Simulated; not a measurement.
Timings for Pb3SiO8: PBE and r²SCAN

The system is a crystal of composition Pb3SiO8. A relaxation of cell and atoms at the r²SCAN level (12 atoms, 6×6×4 k mesh) took 9.0 min, on 2 threads of an Intel Xeon Platinum 8488C (Sapphire Rapids). Every run below took under ten minutes.

Starting cell: 12 atoms, space group P-4, edges of 5.871, 5.871 and 6.826 Å, angles of 90°, 19.61 Å³ per atom. Relaxation of cell and atoms, computed with an electronic-structure code. Settings: plane waves to 500 eV with PAW; a 6×6×4 k mesh; no spin polarisation. r²SCAN took 9.0 min on 2 threads of an Intel Xeon Platinum 8488C (Sapphire Rapids). Result: relaxed volume 20.57 Å³/atom, gap 1.73 eV.

Starting cell: 12 atoms, space group P-4, edges of 5.938, 5.938 and 7.499 Å, angles of 90°, 22.03 Å³ per atom. Relaxation of cell and atoms, run with an electronic-structure code. Further output: fields on a grid. Settings: plane waves to 420 eV with PAW; a 6×6×4 k mesh; no spin polarisation. PBE took 9.5 min on 2 threads of an Arm Neoverse V1. Result: relaxed volume 21.90 Å³/atom, gap 1.31 eV.

The r²SCAN run was launched with:
    dft run input.yaml --threads 2 --pin off --max-ram 5120MiB --backend cpu --events-out ev --progress --plain --runs-dir out

Times are wall-clock times, each measured once on a shared host, where other jobs can slow it. The program was a development build of December 2026, and later builds may differ in speed. Gaps are read on the k mesh, which can miss the band edges. The results hold for the settings shown, and need not be converged.
